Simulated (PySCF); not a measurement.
# C2H5Se2: results and run times by method

C2H5Se2 (SMILES [CH2][Se][Se]C) has 9 atoms, and is taken here as neutral and with spin multiplicity 2. A run at the HSE06/def2-TZVP level (188 basis functions) finished in 53 s in PySCF, on 1 thread of an Arm Neoverse N1.

Neighbour distances: Se–Se 2.33 Å, C–Se 1.85 to 1.95 Å, C–H 1.09 to 1.10 Å. Single points, run with PySCF 2.14.0 (with in-house routines). Settings: def2-TZVP (188 functions); unrestricted; density fitting. Hardware for each run: 1 thread of an Arm Neoverse N1.
- LDA: 32 s; energy −4874.74615 hartree, dipole 1.45 D
- TPSS-D3(BJ): 67 s; energy −4882.20705 hartree, dipole 1.50 D
- CAM-B3LYP-D3(BJ): 39 s; energy −4882.51490 hartree, dipole 1.51 D
- HSE06: 53 s; energy −4881.62720 hartree, dipole 1.54 D
- PBE0-D3(BJ): 30 s; energy −4881.65500 hartree, dipole 1.55 D

At the same numerical settings on the same kind of machine, PBE0-D3(BJ) took about as long as LDA. No ratio to LDA is drawn for TPSS-D3(BJ), since the runs differ in settings.

Times are wall-clock times, each measured once on a host shared with other jobs, which makes it rough. The results hold for the settings shown, and need not be converged.
